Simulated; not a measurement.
# C2H7NSSi: results and run times by method

C2H7NSSi (SMILES NC=C[SiH2]S) has 12 atoms, and is taken here as neutral and with spin multiplicity 1. A run at the CCSD(T)/def2-TZVPP level (275 basis functions) needed 3.4 min, on 4 threads of an Arm Neoverse V2. Every run below took under five minutes.

Neighbour distances include: Si–S 2.15 Å, Si–C 1.83 Å, C–N 1.36 Å, C–C 1.35 Å. Single points, run with an electronic-structure code. Each run used 4 threads of an Arm Neoverse V2.

| Method | Basis | Energy (hartree) | Correlation energy (hartree) | HOMO–LUMO gap (eV) | Dipole (D) | Wall time | Notes |
| --- | --- | --- | --- | --- | --- | --- | --- |
| LDA | def2-TZVPP (275 functions) | −819.22171 | – | 4.41 | – | 1.5 s |  |
| BLYP-D4 | def2-TZVPP (275 functions) | −822.90960 | – | 4.44 | – | 2.4 s |  |
| B97M-V | def2-TZVPP (275 functions) | −822.77394 | – | 4.97 | – | 11 s |  |
| r²SCAN-D4 | def2-TZVPP (275 functions) | −822.82493 | – | 4.91 | 3.33 | 5.5 s | also forces |
| BHLYP-D4 | def2-TZVPP (275 functions) | −822.88189 | – | 8.46 | – | 3.8 s |  |
| HSE06-D4 | def2-TZVPP (275 functions) | −822.51913 | – | 5.72 | – | 3.9 s |  |
| PBE0-D4 | def2-TZVPP (275 functions) | −822.54133 | – | 6.49 | – | 3.6 s |  |
| PBE-QIDH | def2-TZVPP (275 functions) | −822.34106 | – | – | – | 6.5 s | 13 frozen orbitals |
| MP2 | def2-QZVPP (521 functions) | −821.74592 | −0.89763 | – | – | 27 s | 13 frozen orbitals |
| RPA@PBE | def2-TZVPP (275 functions) | −822.17388 | −1.41286 | – | – | 6.5 s | 13 frozen orbitals |
| CCSD(T) | def2-TZVPP (275 functions) | −821.75101 | −0.92934 | – | – | 3.4 min | 13 frozen orbitals |

At the same numerical settings on the same kind of machine, PBE-QIDH/def2-TZVPP took about 4.3 times as long as LDA/def2-TZVPP, RPA@PBE/def2-TZVPP about 4.3 times and CCSD(T)/def2-TZVPP about 140 times. No ratio to LDA/def2-TZVPP is drawn for r²SCAN-D4/def2-TZVPP or MP2/def2-QZVPP, since the runs differ in settings.

The CCSD(T)/def2-TZVPP run was launched with `dft run in.yaml --threads 4 --pin off --events-out ev --progress --plain --max-ram 10444MiB`.

Times are wall-clock times, each measured once on a shared host, where other jobs can slow it. The times of the program are those of a development build of December 2026. Unless noted, its times include a search for a lower state from other starts. Results belong to these settings; their convergence is not shown here.
